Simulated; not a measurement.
# How long does r²SCAN take for C2H11BN2Si?

C2H11BN2Si (SMILES CN[SiH2]CBN) has 17 atoms, and is taken here as neutral and with spin multiplicity 1. A run at the r²SCAN-D4/def2-SVP level (143 basis functions) finished in 0.92 s, on 4 threads of an Intel Xeon 6975P-C (Granite Rapids).

Neighbour distances include: Si–N 1.72 Å, Si–C 1.90 Å, C–N 1.44 Å, B–N 1.38 Å. Single points, computed with an electronic-structure code. Hardware for each run: 4 threads of an Intel Xeon 6975P-C (Granite Rapids).
- r²SCAN-D4 (def2-SVP, 143 functions; no search from other starts): 0.92 s; energy −506.33484 hartree
- HF (STO-3G, 45 functions): 0.12 s; energy −498.75435 hartree

No cost ratio is given, since the runs differ in settings.

The r²SCAN-D4/def2-SVP run was launched with `dft run input.yaml --threads 4 --pin off --max-ram 7830MiB --events-out events.jsonl --progress --plain --runs-dir runs`.

Times are wall-clock times, each measured once on a shared host, where other jobs can slow it. The times of the program are those of a development build of December 2026. Unless noted, its times include a search for a lower state from other starts. Results belong to these settings; their convergence is not shown here.
